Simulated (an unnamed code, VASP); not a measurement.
# What r²SCAN cost for Cd2P3Br

The system is a crystal of composition Cd2P3Br. A relaxation of cell and atoms at the r²SCAN+rVV10 level (6 atoms, 10×10×10 k mesh) needed 11 min in the unnamed code, on 2 threads of an Arm Neoverse V1.

Starting cell: 6 atoms, space group Imm2, edges of 10.306 Å, angles of 160.7°, 158.8° and 28.8°, 21.78 Å³ per atom. Relaxation of cell and atoms, computed with the unnamed code. Further output: fields on a grid. Settings: plane waves to 500 eV with PAW; a 10×10×10 k mesh; no spin polarisation. r²SCAN+rVV10 took 11 min on 2 threads of an Arm Neoverse V1. Result: relaxed volume 22.16 Å³/atom, no gap.

The cell is the same as at the start above. Single point with forces, stress and fields on a grid, run with VASP 6.6.1. Settings: plane waves to 500 eV with PAW (Br, Cd, P); an 8×8×8 k mesh; no spin polarisation; PBEsol. Result: no gap, pressure 0.2 GPa, largest force 0.050 eV/Å.

The r²SCAN+rVV10 run was launched with `dft run input.yaml --threads 2 --pin off --max-ram 2211MiB --backend cpu --events-out ev --progress --plain --runs-dir out`.

Each time is the wall time of a single run on a shared host, where other jobs can slow it. The unnamed code was a development build of December 2026, and later builds may differ in speed. Results belong to these settings; their convergence is not shown here.
